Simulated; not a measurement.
Be3Ir at 2 levels of theory: results, times and hardware

The system is a crystal of composition Be3Ir. A relaxation of cell and atoms at the r²SCAN level (4 atoms, 14×14×14 k mesh) needed 38 s, on 1 thread of an Arm Neoverse V2. Every run below took under a minute.

Starting cell: 4 atoms, space group Pm-3m, edges of 3.368 Å, angles of 90°, 9.55 Å³ per atom. Relaxations of cell and atoms, computed with an electronic-structure code. Settings: no spin polarisation.

Method  Basis        k mesh    Relaxed volume (Å³/atom)  Gap (eV)  Wall time  Hardware
PBE     PAW, 420 eV  6×6×6     9.79                      none      3.5 s      1 thread, Intel Xeon Platinum 8488C (Sapphire Rapids)
r²SCAN  PAW, 500 eV  14×14×14  9.70                      none      38 s       1 thread, Arm Neoverse V2

No cost ratio is given, since the runs differ in hardware and settings.

The r²SCAN run was launched with:
    dft run input.yaml --threads 1 --pin off --max-ram 3072MiB --backend cpu --events-out ev --progress --plain --runs-dir out

Each time is the wall time of a single run on a host shared with other jobs, which makes it rough. The program was a development build of December 2026, and later builds may differ in speed. The results hold for the settings shown, and need not be converged.
